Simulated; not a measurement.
What PBE and CCSD(T) cost for Li9

Li9 has 9 atoms, and is taken here with a charge of −1 and with spin multiplicity 1. A run at the CCSD(T)/def2-TZVPPD level (198 basis functions) needed 1.7 min, on 2 threads of an Arm Neoverse V2, building on an earlier run.

Neighbour distances: Li–Li 2.85 to 3.19 Å. Single points, run with an electronic-structure code. Settings: no search from other starts. Each one ran with 2 threads of an Arm Neoverse V2.

Method   Basis                        Energy (hartree)  Correlation energy (hartree)  HOMO–LUMO gap (eV)  Wall time  Notes
LDA      def2-TZVPD (153 functions)   −66.48434         –                             0.62                1.4 s      started from an earlier run
PBE      def2-TZVPD (153 functions)   −67.50935         –                             0.63                2.7 s      started from an earlier run
B97M-V   def2-TZVPD (153 functions)   −67.93102         –                             0.64                13 s       started from an earlier run
r²SCAN   def2-TZVPD (153 functions)   −67.65229         –                             0.72                6.0 s      started from an earlier run
HF       STO-3G (45 functions)        −65.97071         –                             4.68                0.20 s
HSE06    def2-TZVPD (153 functions)   −67.53233         –                             0.86                2.9 s      started from an earlier run
PBE0     def2-TZVPD (153 functions)   −67.54043         –                             1.46                2.7 s      started from an earlier run
r²SCAN0  def2-TZVPD (153 functions)   −67.64457         –                             1.47                6.0 s      started from an earlier run
MP2      def2-TZVPD (153 functions)   −67.44289         −0.42836                      –                   2.0 s      no frozen orbitals; started from an earlier run
RPA@PBE  def2-TZVPD (153 functions)   −67.89324         −0.90781                      –                   6.5 s      no frozen orbitals; started from an earlier run
CCSD(T)  def2-TZVPPD (198 functions)  −67.56174         −0.54425                      –                   1.7 min    no frozen orbitals; started from an earlier run

No ratio to PBE/def2-TZVPD is drawn for the higher levels, because of different settings or a start from an earlier run. The highest filled level lies above zero in at least one run, where the extra charge is then held only by the finite basis.

The CCSD(T)/def2-TZVPPD run was launched with:
    dft run in.yaml --threads 2 --pin off --events-out ev --progress --plain --max-ram 4352MiB

Times are wall-clock times, each measured once on a shared host, where other jobs can slow it. The program was a development build of December 2026, and later builds may differ in speed. The results hold for the settings shown, and need not be converged.
